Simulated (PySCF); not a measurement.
YbH4O4 at 2 levels of theory: results, times and hardware

YbH4O4 has 9 atoms, and is taken here with a charge of −1 and with spin multiplicity 1. A run at the r²SCAN level (109 basis functions) finished in 13 s in PySCF, on 2 threads of an Arm Neoverse V1, building on an earlier run. Every run below took under a minute.

Neighbour distances: Yb–O 2.07 to 2.09 Å, O–H 0.95 to 0.96 Å. Single points with forces, run with PySCF 2.14.0. Settings: Yb lcecp-1-SVP with ECP59, O def2-SVP, H def2-SVP (109 functions); density fitting; 13 f electrons in the core, outside the multiplicity; started from an earlier run. Each one ran with 2 threads of an Arm Neoverse V1.

Method  Energy (hartree)  HOMO–LUMO gap (eV)  Wall time
M06-L   −342.72270        5.74                18 s
r²SCAN  −342.62802        5.28                13 s

No cost ratio is given, because of a start from an earlier run.

The r²SCAN run was launched with:
    OMP_NUM_THREADS=2 python run.py

Times are wall-clock times, each measured once on a shared host, where other jobs can slow it. The results hold for the settings shown, and need not be converged.
